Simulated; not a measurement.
# C4H14N2Sn at 9 levels of theory: results, times and hardware

C4H14N2Sn has 21 atoms, and is taken here as neutral and with spin multiplicity 1. A run at the CCSD(T)/def2-SVP level (180 basis functions) needed 2.0 s, on one NVIDIA H100 GPU and 2 threads of an AMD EPYC 7R13 (Zen 3), building on an earlier run. Every run below took under ten seconds.

Neighbour distances include: Sn–N 2.06 Å, C–N 1.46 Å, C–C 1.53 Å, Sn–H 1.74 Å. Single points, run with an electronic-structure code. Settings: no search from other starts; core potential; started from an earlier run. Each run used one NVIDIA H100 GPU and 2 threads of an AMD EPYC 7R13 (Zen 3).

| Method | Basis | Energy (hartree) | Correlation energy (hartree) | HOMO–LUMO gap (eV) | Dipole (D) | Wall time | Notes |
| --- | --- | --- | --- | --- | --- | --- | --- |
| PBE-D4 | def2-TZVP (320 functions) | −484.38422 | – | 4.27 | – | 1.8 s |  |
| r²SCAN-D4 | def2-TZVP (320 functions) | −484.65561 | – | 4.84 | 0.22 | 2.6 s | also forces |
| HF | def2-TZVP (320 functions) | −481.94223 | – | 12.36 | – | 1.8 s |  |
| BHLYP-D4 | def2-TZVP (320 functions) | −484.50838 | – | 8.39 | – | 2.3 s |  |
| HSE06-D4 | def2-TZVP (320 functions) | −484.40874 | – | 5.65 | – | 2.1 s |  |
| PBE0-D4 | def2-TZVP (320 functions) | −484.42751 | – | 6.41 | – | 1.7 s |  |
| MP2 | def2-TZVP (320 functions) | −483.37320 | −1.43096 | – | – | 1.8 s | 10 frozen orbitals |
| RPA@PBE | def2-TZVP (320 functions) | −484.15290 | −2.29662 | – | – | 3.6 s | 10 frozen orbitals |
| CCSD(T) | def2-SVP (180 functions) | −482.80138 | −1.16785 | – | – | 2.0 s | 10 frozen orbitals |

No ratio to PBE-D4/def2-TZVP is drawn for the higher levels, because of different settings or a start from an earlier run.

The CCSD(T)/def2-SVP run was launched with `dft run in.yaml --threads 2 --pin off --events-out ev --progress --plain --max-ram 31744MiB --backend cuda --devices 0, --max-vram 18GiB`.

Times are wall-clock times, each measured once on a shared host, where other jobs can slow it. Other jobs may have used the GPU too. The times of the program are those of a development build of December 2026. Results belong to these settings; their convergence is not shown here.
